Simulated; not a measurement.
CH4AlF3O at 2 levels of theory: results, times and hardware

CH4AlF3O has 10 atoms, and is taken here with a charge of −1 and with spin multiplicity 2. A run at the MP2/cc-pVTZ-DK level (240 basis functions) needed 31 s, on 4 threads of an Arm Neoverse V2.

Neighbour distances include: Al–F 1.66 to 1.67 Å, Al–O 1.93 Å, C–O 1.43 Å, O–H 0.97 Å. Single point, run with an electronic-structure code. Settings: def2-SVPD (168 functions); unrestricted; no search from other starts. PBE0 took 6.0 s on 2 threads of an Arm Neoverse V1. Result: energy −657.04415 hartree.

Another geometry was used too. Neighbour distances include: Al–F 1.59 to 1.83 Å, Al–O 1.70 Å, C–O 1.43 Å, O–H 1.02 Å. The geometry need not be a minimum. Single point with forces, computed with an electronic-structure code. Settings: cc-pVTZ-DK (240 functions); restricted open-shell. MP2 (no frozen orbitals) took 31 s on 4 threads of an Arm Neoverse V2. Result: energy −657.80593 hartree, correlation energy −1.41979 hartree.

The MP2/cc-pVTZ-DK run was launched with:
    dft run in.yaml --threads 4 --pin off --events-out ev --progress --plain --max-ram 10444MiB

Times are wall-clock times, each measured once on a shared host, where other jobs can slow it. The program was a development build of December 2026, and later builds may differ in speed. Unless noted, its times include a search for a lower state from other starts. Results belong to these settings; their convergence is not shown here.
